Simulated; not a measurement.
# What PBE and RPA@PBE cost for CoSi3

CoSi3 has 4 atoms, and is taken here as neutral and with spin multiplicity 4, which need not be its ground state. A run at the RPA@PBE/def2-TZVP level (156 basis functions) needed 4.9 s, on 4 threads of an Arm Neoverse V1, building on an earlier run.

Neighbour distances: Co–Si 2.15 to 2.74 Å, Si–Si 2.33 Å. Single points, computed with an electronic-structure code. Settings: def2-TZVP (156 functions); unrestricted; no search from other starts; started from an earlier run. Each run used 4 threads of an Arm Neoverse V1.

| Method | Energy (hartree) | Correlation energy (hartree) | Wall time | Notes |
| --- | --- | --- | --- | --- |
| BLYP-D4 | −2251.32564 | – | 3.6 s |  |
| PBE-D4 | −2250.56995 | – | 3.6 s |  |
| B97M-V | −2250.67384 | – | 35 s |  |
| r²SCAN-D4 | −2251.11366 | – | 20 s |  |
| CAM-B3LYP-D4 | −2251.25360 | – | 16 s |  |
| PBE0-D4 | −2250.59486 | – | 14 s |  |
| r²SCANh-D4 | −2251.07520 | – | 24 s |  |
| RPA@PBE | −2249.27544 | −1.48212 | 4.9 s | 20 frozen orbitals |

No ratio to PBE-D4 is drawn for the higher levels, because of a start from an earlier run.

The RPA@PBE run was launched with `dft run in.yaml --threads 4 --pin off --events-out ev --progress --plain --max-ram 3916MiB`.

Each time is the wall time of a single run on a shared host, where other jobs can slow it. The program was a development build of December 2026, and later builds may differ in speed. The results hold for the settings shown, and need not be converged.
